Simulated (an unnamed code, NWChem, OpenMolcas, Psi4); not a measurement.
What PBE and full CI cost for H2

H2 has 2 atoms, and is taken here with a charge of −1 and with spin multiplicity 2. A run at the full CI/cc-pVTZ level (28 basis functions) finished in 0.79 s in the unnamed code, on 1 thread of an Arm Neoverse V1. Every run below took under a minute.

Neighbour distances: H–H 0.75 Å. Single points, run with the unnamed code. Settings: cc-pVTZ (28 functions); unrestricted. Each run used 1 thread of an Arm Neoverse V1.

Method    Energy (hartree)  Correlation energy (hartree)  Wall time  Notes
BLYP      −1.02764          –                             0.42 s
PBE       −1.02798          –                             0.42 s
r²SCAN    −1.03320          –                             0.91 s
HF        −0.97209          –                             0.06 s
B3LYP     −1.04114          –                             0.40 s
PBE0      −1.02849          –                             0.38 s
ωB97M-V   −1.01042          –                             2.4 s
B2PLYP    −1.02241          –                             0.44 s     no frozen orbitals
MP2       −1.00941          −0.03733                      0.08 s     no frozen orbitals
RPA@PBE   −1.05720          −0.08646                      0.48 s     no frozen orbitals
CCSD(T)   −1.01829          −0.04620                      0.26 s     no frozen orbitals
CCSDT     −1.01837          −0.04628                      0.87 s     no frozen orbitals
CCSDT(Q)  −1.01837          −0.04628                      1.3 s      no frozen orbitals
CCSDTQ    −1.01837          −0.04628                      3.3 s      no frozen orbitals
full CI   −1.01837          –                             0.79 s     no frozen orbitals

No ratio to PBE is drawn for the higher levels, because of different settings or searches for a lower state.

The geometry is the same as above. Single points, computed with Psi4 1.11. Settings: aug-cc-pVTZ (46 functions); unrestricted. Each one ran with 1 thread of an AMD EPYC 9R45 (Zen 5).

Method   Energy (hartree)  Correlation energy (hartree)  Notes
PBE      −1.12932          –                             also forces
r²SCAN   −1.12933          –                             also forces
HF       −1.08061          –                             also forces
ωB97M-V  −1.10360          –
B2PLYP   −1.12446          –                             no frozen orbitals; density fitting for correlation
MP2      −1.11452          −0.03391                      no frozen orbitals
MP3      −1.12045          −0.03985                      no frozen orbitals
CCSD(T)  −1.12276          −0.04215                      no frozen orbitals

No ratio to PBE is drawn for the higher levels, since the runs differ in settings. The highest filled level lies above zero in at least one run, where the extra charge is then held only by the finite basis. MP2 gives 80 % of the correlation energy of CCSD(T). A busy host probably lengthened the run of CCSD(T).

The geometry is the same as above. Single points, run with OpenMolcas 26.06. Settings: aug-cc-pVTZ (46 functions). Each one ran with 1 thread of an Arm Neoverse V2.

Method   Energy (hartree)  Notes
PBE      −1.12930          unrestricted
r²SCAN   −1.12933          unrestricted
HF       −1.08061          unrestricted
B3LYP    −1.14144          unrestricted
CCSD(T)  −1.12276          restricted open-shell

The highest filled level lies above zero in at least one run, where the extra charge is then held only by the finite basis.

The geometry is the same as above. Single points, computed with NWChem 7.3.0. Settings: aug-cc-pVTZ (46 functions); unrestricted.

Method   Energy (hartree)  Correlation energy (hartree)  Hardware
PBE      −1.12930          –                             1 thread, Intel Xeon Platinum 8259CL (Cascade Lake)
r²SCAN   −1.12933          –                             1 thread, Intel Xeon Platinum 8259CL (Cascade Lake)
HF       −1.08061          –                             1 thread, Intel Xeon Platinum 8488C (Sapphire Rapids)
PBE0     −1.12929          –                             1 thread, Intel Xeon Platinum 8259CL (Cascade Lake)
B2PLYP   −1.12444          –                             1 thread, Intel Xeon Platinum 8259CL (Cascade Lake)
MP2      −1.11452          −0.03391                      1 thread, Intel Xeon Platinum 8488C (Sapphire Rapids)
MP3      −1.12045          −0.03985                      1 thread, Intel Xeon Platinum 8259CL (Cascade Lake)
CCSD(T)  −1.12276          −0.04215                      1 thread, Intel Xeon Platinum 8259CL (Cascade Lake)
CCSDT    −1.12281          −0.04221                      1 thread, Intel Xeon Platinum 8488C (Sapphire Rapids)

The highest filled level lies above zero in at least one run, where the extra charge is then held only by the finite basis.

The full CI/cc-pVTZ run was launched with:
    dft run molecule.yaml --threads 1 --pin off --max-ram 2610MiB --events-out events.jsonl --progress --plain --runs-dir runs

Times are wall-clock times, each measured once on a shared host, where other jobs can slow it. The times of the unnamed code are those of a development build of December 2026. Unless noted, its times include a search for a lower state from other starts. Results belong to these settings; their convergence is not shown here.
